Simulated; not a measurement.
# The cost of calculations on Si2H2OF2

Si2H2OF2 (SMILES O=[SiH-](F)[SiH+]F) has 7 atoms, and is taken here as neutral and with spin multiplicity 1. A run at the r²SCAN-D4/def2-SVP level (88 basis functions) took 2.2 s, on 1 thread of an AMD EPYC 7R43 (Zen 3). Every run below took under ten seconds.

Neighbour distances: Si–Si 2.39 Å, Si–F 1.61 to 1.62 Å, Si–O 1.52 Å, Si–H 1.45 to 1.47 Å. Single points, computed with an electronic-structure code. Each one ran with 1 thread of an AMD EPYC 7R43 (Zen 3).

| Method | Basis | Energy (hartree) | HOMO–LUMO gap (eV) | Wall time | Notes |
| --- | --- | --- | --- | --- | --- |
| r²SCAN-D4 | def2-SVP (88 functions) | −854.57921 | 2.52 | 2.2 s | no search from other starts |
| HF | STO-3G (35 functions) | −842.16239 | – | 0.32 s |  |

No ratio is drawn from the two times, since the runs differ in settings.

The r²SCAN-D4/def2-SVP run was launched with `dft run input.yaml --threads 1 --pin off --max-ram 2610MiB --events-out events.jsonl --progress --plain --runs-dir runs`.

Each time is the wall time of a single run on a host shared with other jobs, which makes it rough. The program was a development build of December 2026, and later builds may differ in speed. Unless noted, its times include a search for a lower state from other starts. Results belong to these settings; their convergence is not shown here.
